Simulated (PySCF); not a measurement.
# CH6GaOSi at 2 levels of theory: results, times and hardware

CH6GaOSi (SMILES C[SiH]=[O+][GaH2]) has 10 atoms, and is taken here with a charge of +1 and with spin multiplicity 1. A run at the PBE0-D3(BJ)/def2-TZVP level (183 basis functions) finished in 11 s in PySCF, on 1 thread of an Arm Neoverse N1. Every run below took under a minute.

Neighbour distances include: Ga–O 1.91 Å, Si–O 1.56 Å, Si–C 1.88 Å, Ga–H 1.54 Å. Single points, computed with PySCF 2.14.0 (with in-house routines). Settings: density fitting. Each run used 1 thread of an Arm Neoverse N1.

| Method | Basis | Energy (hartree) | HOMO–LUMO gap (eV) | Wall time |
| --- | --- | --- | --- | --- |
| B3LYP-D3(BJ) | cc-pVDZ (103 functions) | −2331.11737 | 5.73 | 5.3 s |
| PBE0-D3(BJ) | def2-TZVP (183 functions) | −2330.62956 | 6.14 | 11 s |

No ratio is drawn from the two times, since the runs differ in settings.

Each time is the wall time of a single run on a host shared with other jobs, which makes it rough. Results belong to these settings; their convergence is not shown here.
